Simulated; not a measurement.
# C27H18N2: results and run times by method

C27H18N2 has 47 atoms, and is taken here with a charge of +1 and with spin multiplicity 2. A run at the PBE0-D4/def2-TZVP level (1007 basis functions) needed 20 s, on one NVIDIA H100 GPU and 2 threads of an AMD EPYC 7R13 (Zen 3). Every run below took under five minutes.

Neighbour distances: C–N 1.17 to 1.45 Å, C–C 1.22 to 1.42 Å, C–H 1.09 to 1.11 Å. Single points, run with an electronic-structure code. Settings: def2-TZVP (1007 functions); unrestricted; no search from other starts; density fitting. Each run used one NVIDIA H100 GPU and 2 threads of an AMD EPYC 7R13 (Zen 3).

| Method | Energy (hartree) | Wall time | Notes |
| --- | --- | --- | --- |
| PBE-D4 | −1147.80032 | 14 s | started from an earlier run |
| revPBE-D4 | −1149.07459 | 16 s | started from an earlier run |
| PBE0-D4 | −1147.84812 | 20 s |  |

No ratio to PBE-D4 is drawn for PBE0-D4, since the runs differ in settings.

The starting geometry is the same as above. Geometry optimisation, computed with an electronic-structure code. Settings: def2-SVP (496 functions); unrestricted; no search from other starts; density fitting. r²SCAN-D4 took 3.4 min on one NVIDIA H100 GPU and 2 threads of an AMD EPYC 7R13 (Zen 3). Result: energy −1147.32109 hartree.

The PBE0-D4/def2-TZVP run was launched with `dft run in.yaml --threads 2 --pin off --events-out ev --progress --plain --max-ram 32768MiB --backend cuda --devices 0, --max-vram 18GiB`.

Each time is the wall time of a single run on a host shared with other jobs, which makes it rough. Other jobs may have used the GPU too. The times of the program are those of a development build of December 2026. Results belong to these settings; their convergence is not shown here.
